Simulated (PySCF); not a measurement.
# How long does PBE0 take for C7H11OP?

C7H11OP (SMILES C#CP1(=C)CCOCC1) has 20 atoms, and is taken here as neutral and with spin multiplicity 1. An NMR calculation at the PBE0/pcSseg-1 level (215 basis functions) took 36 s in PySCF, on 1 thread of an Intel Xeon 6975P-C (Granite Rapids).

Neighbour distances: C–P 1.67 to 1.86 Å, C–O 1.40 Å, C–C 1.21 to 1.53 Å, C–H 1.08 to 1.11 Å. NMR calculations, run with PySCF 2.14.0 (with in-house routines). Settings: pcSseg-1 (215 functions); density fitting. Each one ran with 1 thread of an Intel Xeon 6975P-C (Granite Rapids).

| Method | Mean C shielding (ppm) | Mean H shielding (ppm) | HOMO–LUMO gap (eV) | Wall time | Notes |
| --- | --- | --- | --- | --- | --- |
| PBE0 | 130.2 | 28.95 | 5.16 | 36 s | continuum solvent, water |
| mPW1PW91 | 128.8 | 29.16 | 4.77 | 44 s |  |

No cost ratio is given, since the runs differ in settings.

Each time is the wall time of a single run on a shared host, where other jobs can slow it. Results belong to these settings; their convergence is not shown here.
